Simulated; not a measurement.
# Timings for AlN2H2: HF and r²SCAN

AlN2H2 (SMILES N=[NH+][Al]) has 5 atoms, and is taken here with a charge of +1 and with spin multiplicity 3, which need not be its ground state. A run at the r²SCAN-D4/def2-SVP level (56 basis functions) finished in 2.5 s, on 1 thread of an Arm Neoverse V1. Every run below took under ten seconds.

Neighbour distances: Al–N 1.86 Å, N–N 1.29 Å, N–H 1.01 to 1.04 Å. Single points, run with an electronic-structure code. Settings: unrestricted. Hardware for each run: 1 thread of an Arm Neoverse V1.

| Method | Basis | Energy (hartree) | Wall time | Notes |
| --- | --- | --- | --- | --- |
| r²SCAN-D4 | def2-SVP (56 functions) | −352.51223 | 2.5 s | no search from other starts |
| HF | STO-3G (21 functions) | −347.41318 | 0.24 s |  |

No cost ratio is given, since the runs differ in settings.

The r²SCAN-D4/def2-SVP run was launched with `dft run input.yaml --threads 1 --pin off --max-ram 2610MiB --events-out events.jsonl --progress --plain --runs-dir runs`.

Times are wall-clock times, each measured once on a shared host, where other jobs can slow it. The program was a development build of December 2026, and later builds may differ in speed. Unless noted, its times include a search for a lower state from other starts. Results belong to these settings; their convergence is not shown here.
